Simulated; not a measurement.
# SiNH4: results and run times by method

SiNH4 has 6 atoms, and is taken here with a charge of +1 and with spin multiplicity 1. A run at the CCSD(T)/def2-TZVPP level (129 basis functions) finished in 4.4 s, on 2 threads of an AMD EPYC 7R13 (Zen 3). Every run below took under ten seconds.

Neighbour distances: Si–N 1.52 Å, Si–H 1.47 Å, N–H 1.01 Å, H–H 0.77 Å. No bond of normal length joins SiNH2 and H2, which come within 2.08 Å. Single points, run with an electronic-structure code. Settings: def2-TZVPP (129 functions). Each run used 2 threads of an AMD EPYC 7R13 (Zen 3).

| Method | Energy (hartree) | Correlation energy (hartree) | HOMO–LUMO gap (eV) | Wall time | Notes |
| --- | --- | --- | --- | --- | --- |
| PBE-D4 | −346.06631 | – | – | 0.60 s |  |
| r²SCAN-D4 | −346.21992 | – | – | 1.3 s |  |
| B3LYP-D4 | −346.30986 | – | – | 0.90 s |  |
| PBE0-D4 | −346.08740 | – | 6.08 | 0.80 s |  |
| ωB97M-V | −346.22759 | – | – | 2.7 s |  |
| CCSD(T) | −345.72555 | −0.37746 | – | 4.4 s | 6 frozen orbitals |

On like hardware and at like settings, ωB97M-V took about 2.0 times as long as r²SCAN-D4, and CCSD(T) about 3.4 times. No ratio to r²SCAN-D4 is drawn for B3LYP-D4 or PBE0-D4, because of a very short run.

The CCSD(T) run was launched with `dft run in.yaml --threads 2 --pin off --events-out ev --progress --plain --max-ram 4352MiB`.

Each time is the wall time of a single run on a shared host, where other jobs can slow it. The program was a development build of December 2026, and later builds may differ in speed. Unless noted, its times include a search for a lower state from other starts. The results hold for the settings shown, and need not be converged.
